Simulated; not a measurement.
# Timings for HfSn2Te6: PBE, r²SCAN and more

The system is a crystal of composition HfSn2Te6. A run at the r²SCAN level (9 atoms, 12×12×2 k mesh) needed 9.5 min, on 1 thread of an Intel Xeon Platinum 8259CL (Cascade Lake). Every run below took under ten minutes.

Cell: 9 atoms, space group P-3m1, edges of 4.091, 4.091 and 21.407 Å, angles of 90°, 90° and 120°, 34.47 Å³ per atom. Single points with forces and stress, computed with an electronic-structure code. Settings: no spin polarisation.

| Method | Basis | k mesh | Gap (eV) | Pressure (GPa) | Largest force (eV/Å) | Wall time | Hardware | Notes |
| --- | --- | --- | --- | --- | --- | --- | --- | --- |
| LDA | PAW, 420 eV | 12×12×2 | none | −3.5 | 0.429 | 6.0 min | 1 thread, Intel Xeon Platinum 8259CL (Cascade Lake) | also bands on a path, DOS, Bader charges, populations and fields on a grid |
| PBE | PAW, 420 eV | 6×6×1 | none | 0.0 | 0.038 | 2.9 s | 4 threads, Arm Neoverse V2 |  |
| r²SCAN | PAW, 500 eV | 12×12×2 | none | −0.9 | 0.310 | 9.5 min | 1 thread, Intel Xeon Platinum 8259CL (Cascade Lake) | also bands on a path, DOS, Bader charges and populations |

No ratio to PBE is drawn for r²SCAN, since the runs differ in hardware and settings.

The r²SCAN run was launched with `dft run input.yaml --threads 1 --pin off --max-ram 2560MiB --backend cpu --events-out ev --progress --plain --runs-dir out`.

Times are wall-clock times, each measured once on a shared host, where other jobs can slow it. The times of the program are those of a development build of December 2026. Results belong to these settings; their convergence is not shown here.
